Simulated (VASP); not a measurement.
# Co2Pd: results and run times by method

The system is a crystal of composition Co2Pd. A run at the r²SCAN level (3 atoms, 12×12×4 k mesh) took 7.8 min in VASP, with 1 MPI rank on an AMD EPYC (Zen 5). Every run below took under ten minutes.

Cell: 3 atoms, space group P-3m1, edges of 2.638, 2.638 and 6.319 Å, angles of 90°, 90° and 120°, 12.69 Å³ per atom. Single points with forces, stress and populations, computed with VASP 6.6.1. Settings: plane waves to 520 eV with PAW (Co, Pd); spin-polarised.

| Method | k mesh | Gap (eV) | Pressure (GPa) | Largest force (eV/Å) | Net moment (μB) | Wall time | Hardware | Notes |
| --- | --- | --- | --- | --- | --- | --- | --- | --- |
| LDA | 12×12×4 | none | −17.4 | 0.173 | 3.66 | 1.7 min | 1 MPI rank, AMD EPYC 7R13 (Zen 3) |  |
| PBE | 6×6×4 | none | −1.8 | 0.036 | 3.86 | 72 s | 1 MPI rank, Intel Xeon Platinum 8375C (Ice Lake) | also fields on a grid |
| r²SCAN | 12×12×4 | none | −5.3 | 0.054 | 4.05 | 7.8 min | 1 MPI rank, AMD EPYC (Zen 5) |  |

No ratio to PBE is drawn for r²SCAN, since the runs differ in hardware and settings. The time of r²SCAN includes a first step with PBE, which took 75 s.

Each step of the r²SCAN run was launched with `mpirun -np 1 vasp_std > vasp.out`.

Each time is the wall time of a single run on a shared host, where other jobs can slow it. The 6×6×4 mesh is coarse, and a denser one would cost more. The results hold for the settings shown, and need not be converged.
